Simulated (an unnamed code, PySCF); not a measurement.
GeH4F: results and run times by method

GeH4F has 6 atoms, and is taken here as neutral and with spin multiplicity 2. A run at the CCSD(T)/def2-TZVPP level (135 basis functions) took 23 s in the unnamed code, on 2 threads of an Arm Neoverse V1.

Neighbour distances: Ge–H 1.53 Å, F–H 0.93 Å. No bond of normal length joins HF and GeH3, which come within 2.58 Å. Single points, run with the unnamed code. Settings: unrestricted. Hardware for each run: 2 threads of an Arm Neoverse V1.

Method     Basis                       Energy (hartree)  Correlation energy (hartree)  Wall time  Notes
LDA        def2-TZVPP (135 functions)  −2175.39236       –                             0.90 s
PBE-D4     def2-TZVPP (135 functions)  −2178.82200       –                             1.8 s
B97M-V     def2-TZVPP (135 functions)  −2178.81154       –                             7.0 s
r²SCAN-D4  def2-TZVPP (135 functions)  −2179.18734       –                             3.7 s
B3LYP-D4   def2-TZVPP (135 functions)  −2179.29834       –                             2.4 s
PBE0-D4    def2-TZVPP (135 functions)  −2178.87985       –                             2.4 s
ωB97M-V    def2-TZVPP (135 functions)  −2179.07855       –                             8.0 s
B2PLYP     def2-TZVPP (135 functions)  −2178.81240       –                             3.4 s      10 frozen orbitals
MP2        def2-QZVPP (266 functions)  −2177.99392       −0.81314                      11 s       10 frozen orbitals
RPA@PBE    def2-TZVPP (135 functions)  −2177.93461       −0.84068                      3.0 s      10 frozen orbitals
CCSD(T)    def2-TZVPP (135 functions)  −2177.69057       −0.55759                      23 s       10 frozen orbitals

No ratio to PBE-D4/def2-TZVPP is drawn for the higher levels, because of different settings or searches for a lower state.

Another geometry was used too. Neighbour distances: Ge–H 1.54 to 1.55 Å, F–H 0.93 Å. No bond of normal length joins GeH3 and HF, which come within 1.82 Å. The geometry comes from a search for a transition state. Single points, computed with PySCF 2.14.0. Settings: def2-TZVPP (135 functions); unrestricted; density fitting. Each run used 1 thread of an AMD EPYC (Zen 3).

Method     Energy (hartree)  Dipole (D)  Notes
PBE-D4     −2178.82100       2.42
r²SCAN-D4  −2179.18617       2.43
ωB97M-V    −2179.07886       2.48
PBE-QIDH   −2178.48711       –           15 frozen orbitals

The CCSD(T)/def2-TZVPP run was launched with:
    dft run in.yaml --threads 2 --pin off --events-out ev --progress --plain --max-ram 4352MiB

Times are wall-clock times, each measured once on a shared host, where other jobs can slow it. The unnamed code was a development build of December 2026, and later builds may differ in speed. Unless noted, its times include a search for a lower state from other starts. The results hold for the settings shown, and need not be converged.
